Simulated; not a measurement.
Timings for Ga9P9: PBE, RPA@PBE and more

Ga9P9 has 18 atoms, and is taken here as neutral and with spin multiplicity 1. A run at the RPA@PBE/def2-SVP level (450 basis functions) took 16 s, on one NVIDIA H100 GPU and 2 threads of an AMD EPYC 7R13 (Zen 3), building on an earlier run.

Neighbour distances: Ga–Ga 2.53 to 3.03 Å, Ga–P 2.31 to 2.78 Å, P–P 2.23 to 2.28 Å. Single points, run with an electronic-structure code. Settings: no search from other starts. Each one ran with one NVIDIA H100 GPU and 2 threads of an AMD EPYC 7R13 (Zen 3).

Method     Basis                     Energy (hartree)  Correlation energy (hartree)  HOMO–LUMO gap (eV)  Dipole (D)  Wall time  Notes
PBE-D4     def2-SVP (450 functions)  −20389.31740      –                             1.09                2.30        8.5 s      density fitting; started from an earlier run; also forces
r²SCAN-D4  def2-SVP (450 functions)  −20392.95177      –                             1.21                –           11 s       density fitting; started from an earlier run
PBE0       6-31G (360 functions)     −20389.48323      –                             –                   4.02        17 s       also forces
MP2        def2-SVP (450 functions)  −20375.97126      −3.05509                      –                   –           18 s       126 frozen orbitals; started from an earlier run
RPA@PBE    def2-SVP (450 functions)  −20376.97917      −4.37182                      –                   –           16 s       126 frozen orbitals; started from an earlier run

No ratio to PBE-D4/def2-SVP is drawn for the higher levels, since the runs differ in settings.

The RPA@PBE/def2-SVP run was launched with:
    dft run in.yaml --threads 2 --pin off --events-out ev --progress --plain --max-ram 32768MiB --backend cuda --devices 0, --max-vram 18GiB

Times are wall-clock times, each measured once on a host shared with other jobs, which makes it rough. Other jobs may have used the GPU too. The times of the program are those of a development build of December 2026. The results hold for the settings shown, and need not be converged.
